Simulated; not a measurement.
# The cost of calculations on CH2O2Si

CH2O2Si (SMILES O=C1O[SiH2]1) has 6 atoms, and is taken here as neutral and with spin multiplicity 3, which need not be its ground state. A run at the r²SCAN50/cc-pVTZ level (152 basis functions) finished in 26 s, on 2 threads of an Arm Neoverse V1. Every run below took under a minute.

Neighbour distances: Si–O 1.72 Å, Si–C 1.82 Å, C–O 1.23 to 1.34 Å, Si–H 1.49 to 1.50 Å. The geometry need not be a minimum. Single point with forces, run with an electronic-structure code. Settings: cc-pVTZ (152 functions); unrestricted. r²SCAN50 took 26 s on 2 threads of an Arm Neoverse V1. Result: energy −478.97474 hartree, dipole 3.87 D.

Another geometry was used too. Neighbour distances: Si–O 1.93 Å, Si–C 2.04 Å, C–O 1.32 to 1.53 Å, Si–H 1.66 Å. The geometry need not be a minimum. Single point with forces, run with an electronic-structure code. Settings: x2c-TZVPPall (163 functions); restricted open-shell. RPBE took 14 s on 2 threads of an Arm Neoverse V1. Result: energy −479.85920 hartree, dipole 1.57 D.

The r²SCAN50/cc-pVTZ run was launched with `dft run in.yaml --threads 2 --pin off --events-out ev --progress --plain --max-ram 4352MiB`.

Times are wall-clock times, each measured once on a shared host, where other jobs can slow it. The program was a development build of December 2026, and later builds may differ in speed. Unless noted, its times include a search for a lower state from other starts. Results belong to these settings; their convergence is not shown here.
